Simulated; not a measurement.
# How long does HSE06 take for Ga49N48?

The system is a supercell of composition Ga49N48 with a charge of +1 per cell. A run at the HSE06 level (97 atoms, 1×1×1 shifted k mesh) finished in 36 s, on one NVIDIA GB200 GPU and 8 threads of an Arm Neoverse V2. Every run below took under a minute.

Cell: 97 atoms, edges of 9.548, 11.025 and 10.371 Å, angles of 90°, 11.26 Å³ per atom. Single point with forces, populations and analysis of states, computed with an electronic-structure code. Settings: plane waves to 420 eV with PAW; a 1×1×1 shifted k mesh; no spin polarisation; symmetry off. HSE06 took 36 s on one NVIDIA GB200 GPU and 8 threads of an Arm Neoverse V2. Result: gap 1.97 eV, largest force 0.311 eV/Å.

Starting cell: 97 atoms, edges of 9.548, 11.025 and 10.371 Å, angles of 90°, 11.26 Å³ per atom. Its atoms' positions may differ from those above. Relaxation of the atoms, computed with an electronic-structure code. Further output: populations. Settings: plane waves to 420 eV with PAW; a 1×1×1 shifted k mesh; no spin polarisation; symmetry off. PBEsol took 7.5 s on one NVIDIA GB200 GPU and 8 threads of an Arm Neoverse V2. Result: gap 1.15 eV.

The HSE06 run was launched with `dft run in.yaml --threads 8 --pin off --max-ram 118750MiB --runs-dir r --events-out ev --progress --plain --backend cuda --devices 0, --max-vram 170GiB`.

Times are wall-clock times, each measured once on a host shared with other jobs, which makes it rough. Other jobs may have used the GPU too. The times of the program are those of a development build of December 2026. Gaps lie between the cell's highest filled and lowest empty level on the k mesh. The results hold for the settings shown, and need not be converged.
